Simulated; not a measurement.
# CHI: results and run times by method

CHI has 3 atoms, and is taken here with a charge of +1 and with spin multiplicity 2. A run at the CCSD(T)/def2-QZVPP level (164 basis functions) took 26 s, on 2 threads of an AMD EPYC 9R45 (Zen 5). Every run below took under a minute.

Neighbour distances: C–I 1.89 Å, C–H 1.09 Å. Single points, run with an electronic-structure code. Settings: unrestricted; core potential. Each run used 2 threads of an AMD EPYC 9R45 (Zen 5).

| Method | Basis | Energy (hartree) | Correlation energy (hartree) | Wall time | Notes |
| --- | --- | --- | --- | --- | --- |
| LDA | def2-TZVPP | −335.18449 | – | 0.48 s |  |
| PBE-D4 | def2-TZVPP | −335.91685 | – | 0.88 s |  |
| r²SCAN-D4 | def2-TZVPP | −336.06750 | – | 2.1 s |  |
| B3LYP-D4 | def2-TZVPP | −336.07274 | – | 0.60 s |  |
| PBE0-D4 | def2-SVP (45 functions) | −335.87784 | – | 0.51 s |  |
| ωB97M-V | def2-TZVPP | −335.93281 | – | 4.0 s |  |
| B2PLYP | def2-TZVPP | −335.77412 | – | 1.6 s | 5 frozen orbitals |
| CCSD(T) | def2-TZVPP | −335.32023 | −0.61334 | 5.6 s | 5 frozen orbitals |
| CCSD(T) | def2-QZVPP (164 functions) | −335.48210 | −0.77150 | 26 s | 5 frozen orbitals |

No ratio to PBE-D4/def2-TZVPP is drawn for the higher levels, because of different settings or searches for a lower state. ⟨S²⟩ of the unrestricted determinant reaches 1.16, against 0.75 for a pure spin state. The T1 diagnostic reaches 0.050, so coupled cluster is less dependable here than usual.

The CCSD(T)/def2-QZVPP run was launched with `dft run input.yaml --threads 2 --pin off --max-ram 5120MiB --backend cpu --events-out ev --progress --plain --runs-dir out`.

Times are wall-clock times, each measured once on a shared host, where other jobs can slow it. The program was a development build of December 2026, and later builds may differ in speed. Unless noted, its times include a search for a lower state from other starts. Results belong to these settings; their convergence is not shown here.
